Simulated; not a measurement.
# How long does HSE06 take for Ga48CN46?

The system is a supercell of composition Ga48CN46 with a charge of +1 per cell. A run at the HSE06 level (95 atoms, 1×1×1 shifted k mesh) took 70 s, on one NVIDIA GB200 GPU and 8 threads of an Arm Neoverse V2. Every run below took under five minutes.

Cell: 95 atoms, edges of 9.548, 11.025 and 10.371 Å, angles of 90°, 11.49 Å³ per atom. Single point with forces, populations and analysis of states, run with an electronic-structure code. Settings: plane waves to 420 eV with PAW; a 1×1×1 shifted k mesh; spin-polarised; symmetry off. HSE06 took 70 s on one NVIDIA GB200 GPU and 8 threads of an Arm Neoverse V2. Result: gap 1.26 eV, largest force 0.270 eV/Å, net moment 1.00 μB.

Starting cell: 95 atoms, edges of 9.548, 11.025 and 10.371 Å, angles of 90°, 11.49 Å³ per atom. Its atoms' positions may differ from those above. Relaxation of the atoms, run with an electronic-structure code. Further output: populations. Settings: plane waves to 420 eV with PAW; a 1×1×1 shifted k mesh; spin-polarised; symmetry off. PBEsol took 15 s on one NVIDIA GB200 GPU and 8 threads of an Arm Neoverse V2. Result: gap 0.47 eV, net moment 1.00 μB.

The HSE06 run was launched with `dft run in.yaml --threads 8 --pin off --max-ram 118750MiB --runs-dir r --events-out ev --progress --plain --backend cuda --devices 0, --max-vram 170GiB`.

Each time is the wall time of a single run on a shared host, where other jobs can slow it. Other jobs may have used the GPU too. The program was a development build of December 2026, and later builds may differ in speed. With spin, its times can include a search for a lower state. Gaps lie between the cell's highest filled and lowest empty level on the k mesh. The results hold for the settings shown, and need not be converged.
